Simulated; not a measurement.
# MgSi48C48 at 3 levels of theory: results, times and hardware

The system is a supercell of composition MgSi48C48 with a charge of +2 per cell. A run at the HSE06 level (97 atoms, 1×1×1 shifted k mesh) needed 14 s, on one NVIDIA H100 GPU and 5 threads of an AMD EPYC 7R13 (Zen 3), building on an earlier run. Every run below took under a minute.

Cell: 97 atoms, edges of 10.718, 10.718 and 10.129 Å, angles of 90°, 90° and 120°, 10.39 Å³ per atom. Single points with forces, run with an electronic-structure code. Settings: no spin polarisation. Each one ran with one NVIDIA H100 GPU and 5 threads of an AMD EPYC 7R13 (Zen 3).

| Method | Basis | k mesh | Gap (eV) | Largest force (eV/Å) | Wall time | Notes |
| --- | --- | --- | --- | --- | --- | --- |
| PBE | PAW (an earlier set), 420 eV | 2×2×2 shifted | 2.63 | 0.026 | 11 s | started from an earlier run; also populations and analysis of states |
| r²SCAN | PAW (an earlier set), 500 eV | 1×1×1 shifted | 3.29 | 0.118 | 15 s |  |
| HSE06 | PAW (an earlier set), 420 eV | 1×1×1 shifted | 3.87 | 0.100 | 14 s | started from an earlier run; also populations and analysis of states |

No ratio to PBE is drawn for r²SCAN or HSE06, since the runs differ in settings.

Each time is the wall time of a single run on a host shared with other jobs, which makes it rough. Other jobs may have used the GPU too. The times of the program are those of a development build of December 2026. Gaps lie between the cell's highest filled and lowest empty level on the k mesh. The results hold for the settings shown, and need not be converged.
